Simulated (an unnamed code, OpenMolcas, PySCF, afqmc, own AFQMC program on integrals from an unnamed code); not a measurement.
# BNH3: results and run times by method

BNH3 has 5 atoms, and is taken here as neutral and with spin multiplicity 2.

Neighbour distances: B–N 1.37 Å, N–H 1.01 Å, B–H 1.20 Å. The geometry need not be a minimum. Single points, run with the unnamed code.

| Method | Basis | Energy (hartree) | Correlation energy (hartree) | Wall time | Hardware | Notes |
| --- | --- | --- | --- | --- | --- | --- |
| PBE | cc-pVDZ (43 functions) | −81.24839 | – | 0.75 s | 1 thread, Arm Neoverse V1 | unrestricted |
| revPBE | cc-pVDZ (43 functions) | −81.34116 | – | 0.84 s | 1 thread, Arm Neoverse V1 | unrestricted |
| r²SCAN | cc-pVDZ (43 functions) | −81.31702 | – | 1.3 s | 1 thread, Arm Neoverse V2 | unrestricted |
| HF | cc-pVDZ (43 functions) | −80.85970 | – | 0.58 s | 1 thread, Arm Neoverse V1 | unrestricted |
| B3LYP | cc-pVDZ (43 functions) | −81.37029 | – | 0.84 s | 1 thread, Arm Neoverse V1 | unrestricted |
| PBE0 | cc-pVDZ (43 functions) | −81.26264 | – | 0.66 s | 1 thread, Arm Neoverse V2 | unrestricted |
| r²SCANh | cc-pVDZ (43 functions) | −81.31422 | – | 1.8 s | 1 thread, Arm Neoverse V1 | unrestricted |
| B2PLYP | cc-pVDZ (43 functions) | −81.27411 | – | 1.0 s | 1 thread, Arm Neoverse V1 | 2 frozen orbitals; unrestricted |
| MP2 | def2-mTZVP (47 functions) | −81.10967 | −0.23499 | 1.3 s | 1 thread, Intel Xeon Platinum 8259CL (Cascade Lake) | 2 frozen orbitals; restricted open-shell |
| RPA@PBE | cc-pVDZ (43 functions) | −81.25467 | −0.40919 | 0.99 s | 1 thread, Arm Neoverse V1 | 2 frozen orbitals; unrestricted |
| CCSD(T) | cc-pVDZ (43 functions) | −81.12913 | −0.26944 | 3.0 s | 1 thread, Arm Neoverse V1 | 2 frozen orbitals; unrestricted; also forces |
| CCSD(T) | def2-TZVPP (104 functions) | −81.21519 | −0.32663 | 8.0 s | 1 × NVIDIA H100 + 2 threads, AMD EPYC 7R13 (Zen 3) | 2 frozen orbitals; unrestricted |
| CCSD(T) | def2-QZVPP (204 functions) | −81.23763 | −0.34501 | 29 s | 4 threads, Arm Neoverse V1 | 2 frozen orbitals; unrestricted |
| CCSDT(Q) | cc-pVDZ (43 functions) | −81.13029 | −0.27059 | 28 s | 1 thread, Arm Neoverse V1 | 2 frozen orbitals; unrestricted |

No ratio to PBE/cc-pVDZ is drawn for the higher levels, because of different hardware or settings or searches for a lower state. CCSDT(Q)/cc-pVDZ lies 1.16 millihartree below CCSD(T)/cc-pVDZ.

The geometry is the same as above. Single points, computed with afqmc (an in-house AFQMC program). Settings: unrestricted; 11 correlated electrons; integrals made beforehand.

| Method | Basis | Energy (hartree) | Notes |
| --- | --- | --- | --- |
| AFQMC/HF | cc-pVDZ (43 functions) | −81.13057 | phaseless, with the HF trial state; statistical error 2.19 millihartree |
| AFQMC/HF | cc-pVTZ (102 functions) | −81.21422 | phaseless, with the HF trial state; statistical error 0.96 millihartree |

Another geometry was used too. Neighbour distances: B–N 1.37 Å, N–H 1.01 to 1.02 Å, B–H 1.17 Å. Single points, computed with OpenMolcas 26.06. Settings: STO-3G (13 functions). Each run used 1 thread of an Arm Neoverse V1.

| Method | Energy (hartree) | Dipole (D) | Notes |
| --- | --- | --- | --- |
| PBE | −80.17408 | 2.13 | unrestricted |
| r²SCAN | −80.25077 | 2.03 | unrestricted |
| HF | −79.80300 | 1.57 | unrestricted |
| PBE0 | −80.19718 | 2.01 | unrestricted |
| CCSD(T) | −79.90691 | – | 2 frozen orbitals; restricted open-shell |

Another geometry was used too. Neighbour distances: B–N 1.38 Å, N–H 1.01 to 1.02 Å, B–H 1.21 Å. Single points, computed with PySCF 2.14.0 (with in-house routines). Settings: unrestricted. Each one ran with 1 thread of an Intel Xeon Platinum 8581C (Emerald Rapids).

| Method | Basis | Energy (hartree) | Correlation energy (hartree) | Dipole (D) | Notes |
| --- | --- | --- | --- | --- | --- |
| HF | ma-def2-TZVP (88 functions) | −80.88640 | – | 2.06 | density fitting |
| M06-2X | def2-TZVP (80 functions) | −81.35739 | – | 2.20 | density fitting |
| MP2 | ma-def2-TZVP (88 functions) | −81.17413 | −0.28772 | – | 2 frozen orbitals |
| CCSD(T) | ma-def2-TZVP (88 functions) | −81.20631 | −0.31990 | – | 2 frozen orbitals |

No ratio to HF/ma-def2-TZVP is drawn for M06-2X/def2-TZVP, MP2/ma-def2-TZVP or CCSD(T)/ma-def2-TZVP, since the runs differ in settings. MP2/ma-def2-TZVP gives 90 % of the correlation energy of CCSD(T)/ma-def2-TZVP.

The AFQMC/HF/cc-pVTZ run was launched with `afqmc ham --method phaseless --trial hf --walkers 400 --populations 10 --least-time 40 --time-step 0.005 --steps-per-block 20 --equilibration-blocks 112 --max-blocks 4000 --target-error 0.001 --factor-cut 1e-05 --start spin_pure --seed 3506 --taylor-order 6`.

Times are wall-clock times, each measured once on a host shared with other jobs, which makes it rough. Other jobs may have used the GPU too. The times of the unnamed code are those of a development build of December 2026. Unless noted, its times include a search for a lower state from other starts. Results belong to these settings; their convergence is not shown here.
